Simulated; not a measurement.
How long does r²SCAN take for C4H10OSi?

C4H10OSi (SMILES CC1COC1[SiH3]) has 16 atoms, and is taken here as neutral and with spin multiplicity 1. A run at the r²SCAN-D4/def2-SVP level (138 basis functions) took 1.5 s, on 2 threads of an Intel Xeon 6975P-C (Granite Rapids). Every run below took under ten seconds.

Neighbour distances include: Si–C 1.91 Å, C–O 1.42 to 1.45 Å, C–C 1.52 to 1.54 Å, Si–H 1.46 to 1.47 Å. Single points, run with an electronic-structure code. Each run used 2 threads of an Intel Xeon 6975P-C (Granite Rapids).

Method     Basis                     Energy (hartree)  HOMO–LUMO gap (eV)  Wall time  Notes
r²SCAN-D4  def2-SVP (138 functions)  −522.67616        6.21                1.5 s      no search from other starts
HF         STO-3G (44 functions)     −514.88963        –                   0.20 s

No cost ratio is given, since the runs differ in settings.

The r²SCAN-D4/def2-SVP run was launched with:
    dft run input.yaml --threads 2 --pin off --max-ram 5220MiB --events-out events.jsonl --progress --plain --runs-dir runs

Each time is the wall time of a single run on a host shared with other jobs, which makes it rough. The program was a development build of December 2026, and later builds may differ in speed. Unless noted, its times include a search for a lower state from other starts. Results belong to these settings; their convergence is not shown here.
